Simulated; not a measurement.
# The cost of calculations on GeH4Se

GeH4Se (SMILES [GeH3][SeH]) has 6 atoms, and is taken here as neutral and with spin multiplicity 3, which need not be its ground state. A run at the PBE0/def2-TZVPD level (147 basis functions) finished in 22 s, on 2 threads of an Arm Neoverse V2. Every run below took under a minute.

Neighbour distances: Ge–Se 2.36 Å, Se–H 1.47 Å, Ge–H 1.54 Å. Single point, computed with an electronic-structure code. Settings: def2-TZVPD (147 functions); unrestricted. PBE0 took 22 s on 2 threads of an Arm Neoverse V2. Result: energy −4480.25300 hartree.

Another geometry was used too. Neighbour distances: Ge–Se 2.31 Å, Se–H 1.44 Å, Ge–H 1.50 Å. Single point, computed with an electronic-structure code. Settings: def2-SVP (84 functions); unrestricted; no search from other starts. r²SCAN-D4 took 3.3 s on 2 threads of an Arm Neoverse V2. Result: energy −4480.21375 hartree.

The PBE0/def2-TZVPD run was launched with `dft run input.yaml --threads 2 --pin off --max-ram 5220MiB --events-out events.jsonl --progress --plain --runs-dir runs`.

Each time is the wall time of a single run on a host shared with other jobs, which makes it rough. The program was a development build of December 2026, and later builds may differ in speed. Unless noted, its times include a search for a lower state from other starts. The results hold for the settings shown, and need not be converged.
